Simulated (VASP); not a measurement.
# Sr2MgMoO6: results and run times by method

The system is a crystal of composition Sr2MgMoO6. A relaxation of cell and atoms at the r²SCAN level (10 atoms, 6×6×6 k mesh) took 42 min in VASP, with 1 MPI rank on an AMD EPYC (Zen 5).

Starting cell: 10 atoms, space group Fm-3m, edges of 5.659 Å, angles of 60°, 12.81 Å³ per atom. Relaxations of cell and atoms, run with VASP 6.6.1. Settings: a 6×6×6 k mesh; no spin polarisation.
- PBEsol (plane waves to 600 eV with PAW (Mg, Mo_sv, O, Sr_sv)): 8.6 min with 1 MPI rank on an Intel Xeon; relaxed volume 12.19 Å³/atom, gap 2.06 eV
- r²SCAN (plane waves to 660 eV with PAW (Mg, Mo_sv, O, Sr_sv)): 42 min with 1 MPI rank on an AMD EPYC (Zen 5); relaxed volume 12.30 Å³/atom, gap 2.41 eV

No ratio is drawn from the two times, since the runs differ in hardware and settings. The time of r²SCAN includes a first relaxation with PBE, which took 4.6 min.

Each step of the r²SCAN run was launched with `mpirun -np 1 vasp_std > vasp.out`.

Times are wall-clock times, each measured once on a shared host, where other jobs can slow it. Gaps are read on the k mesh, which can miss the band edges. Results belong to these settings; their convergence is not shown here.
